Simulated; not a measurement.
# Ca2Se2: results and run times by method

Ca2Se2 has 4 atoms, and is taken here with a charge of +1 and with spin multiplicity 2. A run at the PBE0-D4/def2-TZVP level (168 basis functions) needed 17 s, on 4 threads of an Arm Neoverse V1. Every run below took under a minute.

Neighbour distances: Ca–Se 2.66 Å, Ca–Ca 3.35 Å. Single points, run with an electronic-structure code. Settings: def2-TZVP (168 functions); unrestricted; no search from other starts. Each one ran with 4 threads of an Arm Neoverse V1.

| Method | Energy (hartree) | Wall time | Notes |
| --- | --- | --- | --- |
| PBE-D4 | −6157.08120 | 6.0 s | started from an earlier run |
| r²SCAN-D4 | −6158.15020 | 17 s | started from an earlier run |
| PBE0-D4 | −6157.31877 | 17 s |  |

No ratio to PBE-D4 is drawn for r²SCAN-D4 or PBE0-D4, because of different settings or a start from an earlier run.

The PBE0-D4 run was launched with `dft run in.yaml --threads 4 --pin off --events-out ev --progress --plain --max-ram 4787MiB`.

Each time is the wall time of a single run on a shared host, where other jobs can slow it. The program was a development build of December 2026, and later builds may differ in speed. The results hold for the settings shown, and need not be converged.
